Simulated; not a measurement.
# The cost of calculations on CsPSe3

The system is a crystal of composition CsPSe3. A relaxation of cell and atoms at the r²SCAN+rVV10 level (5 atoms, 8×8×8 k mesh) finished in 5.9 min, on 2 threads of an Intel Xeon at 2.5 GHz (Skylake/Cascade Lake). Every run below took under ten minutes.

Starting cell: 5 atoms, space group R3m, edges of 10.900 Å, angles of 19.3°, 24.63 Å³ per atom. Relaxation of cell and atoms, computed with an electronic-structure code. Settings: plane waves to 500 eV with PAW; an 8×8×8 k mesh; no spin polarisation. r²SCAN+rVV10 took 5.9 min on 2 threads of an Intel Xeon at 2.5 GHz (Skylake/Cascade Lake). Result: relaxed volume 25.39 Å³/atom, no gap.

Starting cell: 5 atoms, space group R3m, edges of 10.801 Å, angles of 23°, 33.80 Å³ per atom. Relaxation of cell and atoms, computed with an electronic-structure code. Further output: fields on a grid. Settings: plane waves to 420 eV with PAW; a 6×6×6 k mesh; no spin polarisation. PBEsol took 5.2 min on 2 threads of an Intel Xeon at 2.5 GHz (Skylake/Cascade Lake). Result: relaxed volume 24.63 Å³/atom, no gap.

The r²SCAN+rVV10 run was launched with `dft run input.yaml --threads 2 --pin off --max-ram 2211MiB --backend cpu --events-out ev --progress --plain --runs-dir out`.

Times are wall-clock times, each measured once on a shared host, where other jobs can slow it. The program was a development build of December 2026, and later builds may differ in speed. The results hold for the settings shown, and need not be converged.
